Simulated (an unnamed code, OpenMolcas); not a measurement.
# C3H10OSi: results and run times by method

C3H10OSi has 15 atoms, and is taken here with a charge of +1 and with spin multiplicity 2. A run at the CCSD(T)/def2-SVP level (124 basis functions) took 23 s in the unnamed code, on 8 threads of an Arm Neoverse V1.

Neighbour distances: Si–O 1.64 Å, Si–C 1.85 to 2.20 Å, O–H 0.97 Å, C–H 1.10 to 1.11 Å. Single points, computed with the unnamed code. Settings: def2-SVP (124 functions); unrestricted. Hardware for each run: 8 threads of an Arm Neoverse V1.

| Method | Energy (hartree) | Correlation energy (hartree) | Wall time | Notes |
| --- | --- | --- | --- | --- |
| BLYP | −484.45424 | – | 1.3 s |  |
| PBE | −484.15017 | – | 1.3 s |  |
| r²SCAN | −484.41836 | – | 2.4 s |  |
| HF | −482.75265 | – | 0.60 s |  |
| B3LYP | −484.57875 | – | 1.4 s |  |
| PBE0-D4 | −484.21254 | – | 1.4 s |  |
| ωB97M-V | −484.42005 | – | 5.7 s |  |
| B2PLYP | −484.20889 | – | 1.8 s | 9 frozen orbitals |
| MP2 | −483.44736 | −0.69471 | 0.70 s | 9 frozen orbitals |
| RPA@PBE | −483.88819 | −1.19051 | 2.6 s | 9 frozen orbitals |
| CCSD(T) | −483.53345 | −0.78080 | 23 s | 9 frozen orbitals |

No ratio to PBE is drawn for the higher levels, because of different settings or searches for a lower state. MP2 gives 89 % of the correlation energy of CCSD(T).

Another geometry was used too. Neighbour distances: Si–O 1.66 Å, Si–C 1.86 to 1.87 Å, O–H 0.96 Å, C–H 1.09 Å. Single points, computed with OpenMolcas 26.06. Settings: 6-31G* (94 functions); unrestricted. Each one ran with 1 thread of an Arm Neoverse V1.

| Method | Energy (hartree) |
| --- | --- |
| PBE | −484.34322 |
| M06-L | −484.71678 |
| HF | −482.91079 |
| PBE0 | −484.39082 |

The CCSD(T)/def2-SVP run was launched with `dft run input.yaml --threads 8 --pin off --max-ram 17400MiB --events-out events.jsonl --progress --plain --runs-dir runs`.

Times are wall-clock times, each measured once on a shared host, where other jobs can slow it. The times of the unnamed code are those of a development build of December 2026. Unless noted, its times include a search for a lower state from other starts. Results belong to these settings; their convergence is not shown here.
